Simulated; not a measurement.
# Timings for ScRhTe: PBE and r²SCAN

The system is a crystal of composition ScRhTe. A relaxation of cell and atoms at the r²SCAN level (3 atoms, 10×10×10 k mesh) took 75 s, on 1 thread of an Intel Xeon Platinum 8259CL (Cascade Lake). Every run below took under five minutes.

Starting cell: 3 atoms, space group F-43m, edges of 4.443 Å, angles of 60°, 20.68 Å³ per atom. Relaxations of cell and atoms, run with an electronic-structure code. Settings: a 10×10×10 k mesh; no spin polarisation.

| Method | Basis | Relaxed volume (Å³/atom) | Gap (eV) | Wall time | Hardware |
| --- | --- | --- | --- | --- | --- |
| PBE | PAW, 420 eV | 20.96 | 0.38 | 46 s | 1 thread, Arm Neoverse V1 |
| r²SCAN | PAW, 500 eV | 20.60 | 0.84 | 75 s | 1 thread, Intel Xeon Platinum 8259CL (Cascade Lake) |

No cost ratio is given, since the runs differ in hardware and settings.

The r²SCAN run was launched with `dft run input.yaml --threads 1 --pin off --max-ram 2560MiB --backend cpu --events-out ev --progress --plain --runs-dir out`.

Each time is the wall time of a single run on a host shared with other jobs, which makes it rough. The program was a development build of December 2026, and later builds may differ in speed. Gaps are read on the k mesh, which can miss the band edges. Results belong to these settings; their convergence is not shown here.
